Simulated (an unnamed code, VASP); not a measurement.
What PBE and r²SCAN cost for TiAl30O48

The system is a supercell of composition TiAl30O48. A run at the r²SCAN level (79 atoms, 1×1×1 k mesh) needed 5.4 s in the unnamed code, on 8 threads of an AMD EPYC 9R45 (Zen 5).

Cell: 79 atoms, edges of 10.361 Å, angles of 55.3°, 8.87 Å³ per atom. Single points with forces, run with the unnamed code. Settings: a 1×1×1 k mesh; no spin polarisation. Hardware for each run: 8 threads of an AMD EPYC 9R45 (Zen 5).

Method  Basis                         Gap (eV)  Largest force (eV/Å)  Wall time  Notes
PBE     PAW (an earlier set), 420 eV  none      0.015                 0.84 s     started from an earlier run
r²SCAN  PAW (an earlier set), 500 eV  none      0.213                 5.4 s

No ratio is drawn from the two times, since the runs differ in settings.

Cell: 79 atoms, edges of 10.361 Å, angles of 55.3°, 8.87 Å³ per atom. Its atoms' positions may differ from those above. Single point with forces, stress and populations, computed with VASP 6.6.1. Settings: plane waves to 580 eV with PAW (Al, O, Ti_sv); a 1×1×1 k mesh; spin-polarised; total moment held. Result: pressure −5.6 GPa, largest force 0.209 eV/Å, net moment 2.00 μB.

The r²SCAN (unnamed code) run was launched with:
    dft run input.yaml --threads 8 --pin off --max-ram 19783MiB --backend cpu --events-out ev --progress --plain --runs-dir out

Each time is the wall time of a single run on a host shared with other jobs, which makes it rough. The unnamed code was a development build of December 2026, and later builds may differ in speed. The 1×1×1 mesh is coarse, and a denser one would cost more. Results belong to these settings; their convergence is not shown here.
